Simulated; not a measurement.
# The cost of calculations on BGeSiH5

BGeSiH5 has 8 atoms, and is taken here as neutral and with spin multiplicity 1. A run at the CCSD(T)/def2-TZVPP level (191 basis functions) took 69 s, on 2 threads of an Arm Neoverse V1. Every run below took under five minutes.

Neighbour distances include: Ge–Si 2.43 Å, B–Ge 2.20 Å, B–Si 1.98 Å, Ge–H 1.85 Å. Single points, run with an electronic-structure code. Settings: def2-TZVPP (191 functions). Hardware for each run: 2 threads of an Arm Neoverse V1.

| Method | Energy (hartree) | Correlation energy (hartree) | HOMO–LUMO gap (eV) | Wall time | Notes |
| --- | --- | --- | --- | --- | --- |
| PBE-D4 | −2393.80769 | – | – | 2.7 s |  |
| r²SCAN-D4 | −2394.25689 | – | – | 6.5 s |  |
| B3LYP-D4 | −2394.39655 | – | – | 3.5 s |  |
| PBE0-D4 | −2393.89505 | – | 3.52 | 3.9 s |  |
| ωB97M-V | −2394.14441 | – | – | 13 s |  |
| CCSD(T) | −2392.38477 | −0.55220 | – | 69 s | 15 frozen orbitals |

At the same numerical settings on the same kind of machine, r²SCAN-D4 took about 2.4 times as long as PBE-D4, ωB97M-V about 4.6 times and CCSD(T) about 25 times.

The CCSD(T) run was launched with `dft run in.yaml --threads 2 --pin off --events-out ev --progress --plain --max-ram 4352MiB`.

Times are wall-clock times, each measured once on a shared host, where other jobs can slow it. The program was a development build of December 2026, and later builds may differ in speed. Unless noted, its times include a search for a lower state from other starts. Results belong to these settings; their convergence is not shown here.
